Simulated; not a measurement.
# Ir35: results and run times by method

The system is a supercell of composition Ir35. A run at the r²SCAN level (35 atoms, 2×2×2 k mesh) took 10 s, on one NVIDIA H100 GPU and 2 threads of an AMD EPYC 7R13 (Zen 3). Every run below took under a minute.

Cell: 35 atoms, edges of 8.210, 8.210 and 10.946 Å, angles of 60°, 14.90 Å³ per atom. Single points with forces, run with an electronic-structure code. Settings: a 2×2×2 k mesh; no spin polarisation. Each run used one NVIDIA H100 GPU and 2 threads of an AMD EPYC 7R13 (Zen 3).

| Method | Basis | Gap (eV) | Largest force (eV/Å) | Wall time |
| --- | --- | --- | --- | --- |
| LDA | PAW (an earlier set), 420 eV | none | 0.189 | 8.3 s |
| PBEsol | PAW (an earlier set), 420 eV | none | 0.125 | 11 s |
| r²SCAN | PAW (an earlier set), 500 eV | none | 0.113 | 10 s |

No ratio to LDA is drawn for r²SCAN, since the runs differ in settings.

Each time is the wall time of a single run on a shared host, where other jobs can slow it. Other jobs may have used the GPU too. The program was a development build of December 2026, and later builds may differ in speed. The 2×2×2 mesh is coarse, and a denser one would cost more. The results hold for the settings shown, and need not be converged.
